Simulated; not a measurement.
# The cost of calculations on C6H8Sn

C6H8Sn has 15 atoms, and is taken here as neutral and with spin multiplicity 3, which need not be its ground state. A run at the PBE0-D4/def2-TZVP level (284 basis functions) finished in 68 s, on 4 threads of an Intel Xeon at 2.5 GHz. Every run below took under five minutes.

Neighbour distances: Sn–C 2.15 Å, C–C 1.40 to 1.41 Å, Sn–H 1.71 to 1.72 Å, C–H 1.09 to 1.10 Å. Single points, computed with an electronic-structure code. Settings: def2-TZVP (284 functions); unrestricted; no search from other starts; core potential. Hardware for each run: 4 threads of an Intel Xeon at 2.5 GHz.
- PBE-D4 (started from an earlier run): 30 s; energy −447.33942 hartree
- r²SCAN-D4 (started from an earlier run): 31 s; energy −447.59398 hartree
- PBE0-D4: 68 s; energy −447.37785 hartree

No ratio to PBE-D4 is drawn for r²SCAN-D4 or PBE0-D4, because of different settings or a start from an earlier run.

The PBE0-D4 run was launched with `dft run in.yaml --threads 4 --pin off --events-out ev --progress --plain --max-ram 4787MiB`.

Times are wall-clock times, each measured once on a host shared with other jobs, which makes it rough. The program was a development build of December 2026, and later builds may differ in speed. Results belong to these settings; their convergence is not shown here.
